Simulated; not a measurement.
# CH2AlO: results and run times by method

CH2AlO has 5 atoms, and is taken here as neutral and with spin multiplicity 2. A run at the CCSD(T)/def2-TZVPP level (132 basis functions) took 36 s, on 2 threads of an Arm Neoverse V1.

Neighbour distances: Al–C 1.87 Å, C–O 1.30 Å, Al–H 1.59 Å, O–H 0.97 Å. Single points, computed with an electronic-structure code. Settings: def2-TZVPP (132 functions); unrestricted. Each run used 2 threads of an Arm Neoverse V1.

| Method | Energy (hartree) | Correlation energy (hartree) | Wall time | Notes |
| --- | --- | --- | --- | --- |
| PBE-D4 | −356.61321 | – | 3.8 s |  |
| r²SCAN-D4 | −356.78674 | – | 7.5 s |  |
| B3LYP-D4 | −356.89931 | – | 4.2 s |  |
| PBE0-D4 | −356.62827 | – | 6.5 s |  |
| ωB97M-V | −356.80608 | – | 20 s |  |
| CCSD(T) | −356.21035 | −0.45947 | 36 s | 7 frozen orbitals |

No ratio to PBE-D4 is drawn for the higher levels, because of different settings or searches for a lower state. ⟨S²⟩ of the unrestricted determinant reaches 1.61, against 0.75 for a pure spin state. The T1 diagnostic reaches 0.055, so coupled cluster is less dependable here than usual.

The CCSD(T) run was launched with `dft run in.yaml --threads 2 --pin off --events-out ev --progress --plain --max-ram 4352MiB`.

Each time is the wall time of a single run on a host shared with other jobs, which makes it rough. The program was a development build of December 2026, and later builds may differ in speed. Unless noted, its times include a search for a lower state from other starts. The results hold for the settings shown, and need not be converged.
